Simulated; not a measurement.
# C3H9AlO2 at 8 levels of theory: results, times and hardware

C3H9AlO2 has 15 atoms, and is taken here with a charge of +1 and with spin multiplicity 2. A run at the CCSD(T)/def2-TZVPP level (323 basis functions) finished in 39 s, on one NVIDIA H100 GPU and 2 threads of an AMD EPYC 7R13 (Zen 3). Every run below took under a minute.

Neighbour distances include: Al–O 1.69 to 1.70 Å, Al–C 1.95 Å, C–O 1.39 Å, C–C 1.53 Å. Single points, run with an electronic-structure code. Settings: unrestricted. Each run used one NVIDIA H100 GPU and 2 threads of an AMD EPYC 7R13 (Zen 3).

| Method | Basis | Energy (hartree) | Correlation energy (hartree) | Wall time | Notes |
| --- | --- | --- | --- | --- | --- |
| PBE-D4 | def2-TZVPP (323 functions) | −512.04912 | – | 22 s |  |
| r²SCAN-D4 | def2-TZVPP (323 functions) | −512.33276 | – | 23 s |  |
| B3LYP-D4 | def2-TZVPP (323 functions) | −512.54493 | – | 11 s |  |
| PBE0-D4 | def2-TZVPP (323 functions) | −512.07672 | – | 12 s |  |
| ωB97M-V | def2-TZVPP (323 functions) | −512.35089 | – | 14 s |  |
| B2PLYP | def2-TZVPP (323 functions) | −512.16447 | – | 28 s | 10 frozen orbitals |
| MP2 | def2-QZVPP (625 functions) | −511.52806 | −1.12460 | 16 s | 10 frozen orbitals |
| CCSD(T) | def2-TZVPP (323 functions) | −511.52506 | −1.14246 | 39 s | 10 frozen orbitals |

No ratio to PBE-D4/def2-TZVPP is drawn for the higher levels, because of different settings or searches for a lower state.

The CCSD(T)/def2-TZVPP run was launched with `dft run in.yaml --threads 2 --pin off --events-out ev --progress --plain --max-ram 32768MiB --backend cuda --devices 0, --max-vram 18GiB`.

Times are wall-clock times, each measured once on a host shared with other jobs, which makes it rough. Other jobs may have used the GPU too. The program was a development build of December 2026, and later builds may differ in speed. Unless noted, its times include a search for a lower state from other starts. The results hold for the settings shown, and need not be converged.
